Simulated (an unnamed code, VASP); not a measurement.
# The cost of calculations on AlAs3

The system is a crystal of composition AlAs3. A relaxation of cell and atoms at the r²SCAN level (4 atoms, 4×4×4 k mesh) finished in 35 s in the unnamed code, on 1 thread of an Intel Xeon Platinum 8259CL (Cascade Lake).

Starting cell: 4 atoms, space group Pm-3m, edges of 4.608 Å, angles of 90°, 24.45 Å³ per atom. Relaxation of cell and atoms, run with the unnamed code. Settings: plane waves to 500 eV with PAW; a 4×4×4 k mesh; no spin polarisation. r²SCAN took 35 s on 1 thread of an Intel Xeon Platinum 8259CL (Cascade Lake). Result: relaxed volume 28.17 Å³/atom, no gap.

Starting cell: 4 atoms, space group Pm-3m, edges of 4.252 Å, angles of 90°, 19.22 Å³ per atom. Relaxation of cell and atoms, run with VASP 6.6.1. Settings: plane waves to 600 eV with PAW (Al, As); a 12×12×12 k mesh; no spin polarisation; PBE. Result: relaxed volume 18.99 Å³/atom, no gap.

The r²SCAN run was launched with `dft run input.yaml --threads 1 --pin off --max-ram 2560MiB --backend cpu --events-out ev --progress --plain --runs-dir out`.

Times are wall-clock times, each measured once on a shared host, where other jobs can slow it. The times of the unnamed code are those of a development build of December 2026. Results belong to these settings; their convergence is not shown here.
